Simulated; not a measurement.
# Bi4Te4Se2 at 3 levels of theory: results, times and hardware

The system is a slab of composition Bi4Te4Se2. A run at the HSE06 level (10 atoms, 4×4×1 k mesh) needed 62 s, on 8 threads of an Arm Neoverse V1. Every run below took under ten minutes.

Cell: 10 atoms, edges of 4.290, 4.290 and 33.077 Å, angles of 90°, 90° and 120°. Single points, computed with an electronic-structure code. Settings: no spin polarisation. Each run used 8 threads of an Arm Neoverse V1.
- PBEsol (plane waves to 420 eV with PAW (an earlier set); 4×4×1 mesh; also forces): 3.1 s; gap 0.52 eV, largest force 0.109 eV/Å
- r²SCAN (plane waves to 500 eV with PAW (an earlier set); 6×6×1 mesh; also forces): 14 s; gap 0.72 eV, largest force 0.157 eV/Å
- HSE06 (plane waves to 420 eV with PAW (an earlier set); 4×4×1 mesh): 62 s; gap 0.86 eV

No ratio to PBEsol is drawn for r²SCAN or HSE06, since the runs differ in settings. From PBEsol to HSE06 the gap goes from 0.52 to 0.86 eV.

Another structure of this composition, at the start: 10 atoms, edges of 4.327, 4.327 and 32.812 Å, angles of 90°, 90° and 120°. Relaxation of the atoms, computed with an electronic-structure code. Further output: fields on a grid. Settings: plane waves to 500 eV with PAW; a 6×6×1 k mesh; no spin polarisation. r²SCAN took 4.8 min on 2 threads of an Intel Xeon at 2.7 GHz. Result: gap 0.96 eV.

The HSE06 run was launched with `dft run input.yaml --threads 8 --pin off --max-ram 18432MiB --backend cpu --events-out ev --progress --plain --runs-dir out`.

Each time is the wall time of a single run on a shared host, where other jobs can slow it. The times of the program are those of a development build of December 2026. Gaps lie between the cell's highest filled and lowest empty level on the k mesh. Results belong to these settings; their convergence is not shown here.
